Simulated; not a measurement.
Timings for Zn8H26S8: PBE, PBE0 and more

Zn8H26S8 has 42 atoms, and is taken here as neutral and with spin multiplicity 3, which need not be its ground state. A run at the PBE0-D4/def2-SVP level (522 basis functions) took 23 s, on one NVIDIA H100 GPU and 2 threads of an AMD EPYC 7R13 (Zen 3). Every run below took under a minute.

Neighbour distances: Zn–Zn 2.66 to 2.81 Å, Zn–S 2.39 to 2.72 Å, Zn–H 1.55 to 1.73 Å, S–H 1.36 to 1.51 Å. No bond of normal length joins its 7 pieces, which come within 0.78 Å. Single points, computed with an electronic-structure code. Settings: def2-SVP (522 functions); unrestricted; density fitting. Each run used one NVIDIA H100 GPU and 2 threads of an AMD EPYC 7R13 (Zen 3).

Method           Energy (hartree)  Dipole (D)  Wall time  Notes
PBE-D4           −17429.62940      –           14 s       no search from other starts; started from an earlier run
PBE0-D4          −17430.11259      –           23 s       no search from other starts
r²SCAN50-D3(BJ)  −17432.31662      9.98        21 s       also forces

No ratio to PBE-D4 is drawn for PBE0-D4 or r²SCAN50-D3(BJ), since the runs differ in settings.

The PBE0-D4 run was launched with:
    dft run in.yaml --threads 2 --pin off --events-out ev --progress --plain --max-ram 32768MiB --backend cuda --devices 0, --max-vram 18GiB

Each time is the wall time of a single run on a host shared with other jobs, which makes it rough. Other jobs may have used the GPU too. The program was a development build of December 2026, and later builds may differ in speed. Unless noted, its times include a search for a lower state from other starts. Results belong to these settings; their convergence is not shown here.
